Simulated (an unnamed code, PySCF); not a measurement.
# The cost of calculations on C3H6BN

C3H6BN (SMILES BN1CC1=C) has 11 atoms, and is taken here as neutral and with spin multiplicity 1. An NMR calculation at the PBE0/pcSseg-1 level (115 basis functions) finished in PySCF.

Neighbour distances include: C–N 1.36 to 1.45 Å, C–C 1.31 to 1.46 Å, B–N 1.37 Å, C–H 1.08 Å. Single points, computed with the unnamed code. Each run used 2 threads of an Intel Xeon at 2.7 GHz.
- r²SCAN-D4 (def2-SVP, 100 functions; no search from other starts): 1.7 s; energy −197.20145 hartree
- HF (STO-3G, 31 functions): 0.29 s; energy −193.74719 hartree

No ratio is drawn from the two times, since the runs differ in settings.

Another geometry was used too. Neighbour distances include: C–N 1.36 to 1.45 Å, B–N 1.37 Å, C–C 1.31 to 1.46 Å, C–H 1.08 Å. NMR calculation with field gradients and fields on a grid, run with PySCF 2.14.0 (with in-house routines). Settings: pcSseg-1 (115 functions); density fitting; PBE0. Result: mean C shielding 106.2 ppm, mean H shielding 27.49 ppm, HOMO–LUMO gap 6.28 eV.

The r²SCAN-D4/def2-SVP run was launched with `dft run input.yaml --threads 2 --pin off --max-ram 4350MiB --events-out events.jsonl --progress --plain --runs-dir runs`.

Times are wall-clock times, each measured once on a host shared with other jobs, which makes it rough. The times of the unnamed code are those of a development build of December 2026. Unless noted, its times include a search for a lower state from other starts. The results hold for the settings shown, and need not be converged.
